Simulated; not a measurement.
# Timings for SrSi7O15: PBE, HSE06 and more

The system is a supercell of composition SrSi7O15. A run at the HSE06 level (23 atoms, 1×1×1 shifted k mesh) finished in 16 s, on 8 threads of an AMD EPYC 7R43 (Zen 3), building on an earlier run.

Cell: 23 atoms, edges of 8.726, 8.726 and 7.186 Å, angles of 65.7°, 65.7° and 48.6°, 15.93 Å³ per atom. Single points with forces, computed with an electronic-structure code. Settings: a 1×1×1 shifted k mesh; no spin polarisation. Each one ran with 8 threads of an AMD EPYC 7R43 (Zen 3).
- PBE (plane waves to 550 eV with PAW (an earlier set)): 3.2 s; gap 4.37 eV, largest force 0.025 eV/Å
- r²SCAN (plane waves to 500 eV with PAW (an earlier set)): 4.5 s; gap 4.96 eV, largest force 0.622 eV/Å
- HSE06 (plane waves to 420 eV with PAW (an earlier set); started from an earlier run; also populations and analysis of states): 16 s; gap 6.03 eV, largest force 0.767 eV/Å

No ratio to PBE is drawn for r²SCAN or HSE06, since the runs differ in settings.

The HSE06 run was launched with `dft run input.yaml --threads 8 --pin off --max-ram 19783MiB --backend cpu --events-out ev --progress --plain --runs-dir out`.

Times are wall-clock times, each measured once on a host shared with other jobs, which makes it rough. The times of the program are those of a development build of December 2026. Gaps lie between the cell's highest filled and lowest empty level on the k mesh. The 1×1×1 mesh is coarse, and a denser one would cost more. Results belong to these settings; their convergence is not shown here.
